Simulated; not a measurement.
# C2H4Li at 6 levels of theory: results, times and hardware

C2H4Li (SMILES C=C.[Li+]) has 7 atoms, and is taken here with a charge of +1 and with spin multiplicity 1. A run at the CCSD(T)/def2-TZVPPD level (164 basis functions) needed 14 s, on 2 threads of an Arm Neoverse V1.

Neighbour distances: C–C 1.34 Å, C–H 1.09 Å. No bond of normal length joins Li and C2H4, which come within 4.64 Å. Single points, run with an electronic-structure code. Settings: def2-TZVPPD (164 functions). Each one ran with 2 threads of an Arm Neoverse V1.
- PBE-D4: 1.1 s; energy −85.76734 hartree
- r²SCAN-D4: 2.6 s; energy −85.85072 hartree
- B3LYP-D4: 1.9 s; energy −85.92151 hartree
- PBE0-D4: 1.4 s; energy −85.78430 hartree, HOMO–LUMO gap 4.73 eV
- ωB97M-V: 5.5 s; energy −85.85007 hartree
- CCSD(T) (2 frozen orbitals): 14 s; energy −85.71788 hartree, correlation energy −0.40893 hartree

With matching settings and hardware, r²SCAN-D4 took about 2.3 times as long as PBE-D4, ωB97M-V about 4.8 times and CCSD(T) about 12 times.

The CCSD(T) run was launched with `dft run in.yaml --threads 2 --pin off --events-out ev --progress --plain --max-ram 5222MiB`.

Each time is the wall time of a single run on a shared host, where other jobs can slow it. The program was a development build of December 2026, and later builds may differ in speed. Unless noted, its times include a search for a lower state from other starts. Results belong to these settings; their convergence is not shown here.
